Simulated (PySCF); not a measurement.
# Timings for C4H12Ge2Se: KT2 and PBE0

C4H12Ge2Se (SMILES C=C[CH2][GeH2][CH2][Se][GeH3]) has 19 atoms, and is taken here as neutral and with spin multiplicity 1. A run at the PBE0/def2-SVP level (212 basis functions) needed 74 s in PySCF, on 1 thread of an Intel Xeon at 2.5 GHz.

Neighbour distances include: Ge–Se 2.31 Å, C–Se 1.98 Å, Ge–C 1.98 to 1.99 Å, C–C 1.32 to 1.49 Å. Single point, computed with PySCF 2.14.0 (with in-house routines). Settings: def2-SVP (212 functions); density fitting. PBE0 took 74 s on 1 thread of an Intel Xeon at 2.5 GHz. Result: energy −6713.25476 hartree, HOMO–LUMO gap 6.32 eV, dipole 0.90 D.

The geometry is the same as above. NMR calculation, computed with PySCF 2.14.0 (with in-house routines). Settings: 6-31G* (176 functions); density fitting. KT2 took 3.1 min on 1 thread of an Intel Xeon at 2.5 GHz. Result: mean C shielding 130.5 ppm, mean H shielding 28.37 ppm, HOMO–LUMO gap 4.17 eV.

Times are wall-clock times, each measured once on a host shared with other jobs, which makes it rough. The results hold for the settings shown, and need not be converged.
